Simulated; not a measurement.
# The cost of calculations on In2Se

The system is a crystal of composition In2Se. A run at the r²SCAN level (3 atoms, 12×12×6 k mesh) needed 27 s, on 1 thread of an Arm Neoverse V2. Every run below took under a minute.

Cell: 3 atoms, space group P-3m1, edges of 4.252, 4.252 and 5.580 Å, angles of 90°, 90° and 120°, 29.12 Å³ per atom. Single points with forces and stress, run with an electronic-structure code. Settings: a 12×12×6 k mesh; no spin polarisation. Each run used 1 thread of an Arm Neoverse V2.
- PBE (plane waves to 420 eV with PAW; also bands on a path, DOS, Bader charges, populations and fields on a grid): 45 s; no gap, pressure 0.0 GPa, largest force 0.000 eV/Å
- r²SCAN (plane waves to 500 eV with PAW): 27 s; no gap, pressure −1.3 GPa, largest force 0.011 eV/Å

No ratio is drawn from the two times, since the runs differ in settings.

The r²SCAN run was launched with `dft run input.yaml --threads 1 --pin off --max-ram 2560MiB --backend cpu --events-out ev --progress --plain --runs-dir out`.

Times are wall-clock times, each measured once on a host shared with other jobs, which makes it rough. The program was a development build of December 2026, and later builds may differ in speed. Results belong to these settings; their convergence is not shown here.
